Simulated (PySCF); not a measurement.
# What KT3 and PBE0 cost for C5H8GeN2

C5H8GeN2 (SMILES Cc1cn[c]([GeH3])nc1) has 16 atoms, and is taken here as neutral and with spin multiplicity 1. A run at the PBE0/def2-SVP level (170 basis functions) needed 19 s in PySCF, on 1 thread of an Arm Neoverse N1.

Neighbour distances include: Ge–C 1.95 Å, C–N 1.32 Å, C–C 1.39 to 1.49 Å, Ge–H 1.49 Å. Single point, computed with PySCF 2.14.0 (with in-house routines). Settings: def2-SVP (170 functions); density fitting; continuum solvent, water. PBE0 took 19 s on 1 thread of an Arm Neoverse N1. Result: energy −2380.74011 hartree, HOMO–LUMO gap 6.20 eV, dipole 4.30 D.

The geometry is the same as above. NMR calculation, computed with PySCF 2.14.0 (with in-house routines). Settings: pcSseg-1 (200 functions); density fitting; continuum solvent, water. KT3 took 38 s on 1 thread of an Arm Neoverse N1. Result: mean C shielding 63.0 ppm, mean H shielding 27.19 ppm, HOMO–LUMO gap 3.94 eV.

Times are wall-clock times, each measured once on a host shared with other jobs, which makes it rough. The results hold for the settings shown, and need not be converged.
